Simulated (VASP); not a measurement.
# RbAsO3 at 3 levels of theory: results, times and hardware

The system is a crystal of composition RbAsO3. A run at the r²SCAN level (5 atoms, 6×6×6 k mesh) took 75 s in VASP, with 1 MPI rank on an Intel Xeon. Every run below took under five minutes.

Cell: 5 atoms, space group Pm-3m, edges of 3.939 Å, angles of 90°, 12.23 Å³ per atom. Single points, computed with VASP 6.6.1. Settings: no spin polarisation.
- LDA (plane waves to 600 eV with PAW (As, O, Rb_sv); 5×5×5 mesh; also fields on a grid): 12 s with 1 MPI rank on an Intel Xeon Platinum 8375C (Ice Lake); no gap, pressure −8.3 GPa
- PBEsol (plane waves to 600 eV with PAW (As, O, Rb_sv); 8×8×8 mesh): 32 s with 1 MPI rank on an AMD EPYC (Zen 5); no gap, pressure −5.3 GPa
- r²SCAN (plane waves to 660 eV with PAW (As, O, Rb_sv); 6×6×6 mesh): 75 s with 1 MPI rank on an Intel Xeon; no gap, pressure −6.6 GPa

No ratio to LDA is drawn for r²SCAN, since the runs differ in hardware and settings. The time of r²SCAN includes a first step with PBE, which took 21 s.

Each step of the r²SCAN run was launched with `mpirun -np 1 vasp_std > vasp.out`.

Each time is the wall time of a single run on a host shared with other jobs, which makes it rough. The results hold for the settings shown, and need not be converged.
